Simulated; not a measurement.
# The cost of calculations on C6H7NO

C6H7NO (SMILES CC=Nc1ccco1) has 15 atoms, and is taken here as neutral and with spin multiplicity 3, which need not be its ground state. A run at the PBE0/def2-SVPD level (219 basis functions) took 22 s, on 2 threads of an Arm Neoverse V2. Every run below took under a minute.

Neighbour distances: C–O 1.36 to 1.37 Å, C–N 1.28 to 1.37 Å, C–C 1.37 to 1.49 Å, C–H 1.09 to 1.11 Å. Single point, run with an electronic-structure code. Settings: def2-SVPD (219 functions); unrestricted. PBE0 took 22 s on 2 threads of an Arm Neoverse V2. Result: energy −362.02245 hartree.

Another geometry was used too. Neighbour distances: C–O 1.34 to 1.37 Å, C–N 1.27 to 1.36 Å, C–C 1.36 to 1.48 Å, C–H 1.07 to 1.10 Å. Single point, computed with an electronic-structure code. Settings: def2-SVP (147 functions); unrestricted; no search from other starts. r²SCAN-D4 took 9.0 s on 2 threads of an Arm Neoverse V2. Result: energy −362.21682 hartree.

The PBE0/def2-SVPD run was launched with `dft run input.yaml --threads 2 --pin off --max-ram 5220MiB --events-out events.jsonl --progress --plain --runs-dir runs`.

Times are wall-clock times, each measured once on a shared host, where other jobs can slow it. The program was a development build of December 2026, and later builds may differ in speed. Unless noted, its times include a search for a lower state from other starts. The results hold for the settings shown, and need not be converged.
